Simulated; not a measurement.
# SiHOCl2: results and run times by method

SiHOCl2 has 5 atoms, and is taken here with a charge of −1 and with spin multiplicity 1. A run at the CCSD(T)/def2-TZVPPD level (207 basis functions) took 93 s, on 2 threads of an Arm Neoverse V2.

Neighbour distances: Si–Cl 2.30 Å, Si–O 1.54 Å, Cl–H 1.28 Å. No bond of normal length joins SiOCl and HCl, which come within 3.72 Å. Single points, run with an electronic-structure code. Settings: def2-TZVPPD (207 functions). Each one ran with 2 threads of an Arm Neoverse V2.

| Method | Energy (hartree) | Correlation energy (hartree) | HOMO–LUMO gap (eV) | Wall time | Notes |
| --- | --- | --- | --- | --- | --- |
| PBE-D4 | −1285.33070 | – | – | 2.6 s |  |
| r²SCAN-D4 | −1285.79609 | – | – | 6.0 s |  |
| B3LYP-D4 | −1285.98402 | – | – | 4.2 s |  |
| PBE0-D4 | −1285.41667 | – | 3.84 | 4.3 s |  |
| ωB97M-V | −1285.84180 | – | – | 11 s |  |
| CCSD(T) | −1284.37737 | −0.83052 | – | 93 s | 16 frozen orbitals |

With matching settings and hardware, r²SCAN-D4 took about 2.4 times as long as PBE-D4, ωB97M-V about 4.3 times and CCSD(T) about 36 times.

The CCSD(T) run was launched with `dft run in.yaml --threads 2 --pin off --events-out ev --progress --plain --max-ram 4352MiB`.

Times are wall-clock times, each measured once on a host shared with other jobs, which makes it rough. The times of the program are those of a development build of December 2026. Unless noted, its times include a search for a lower state from other starts. Results belong to these settings; their convergence is not shown here.
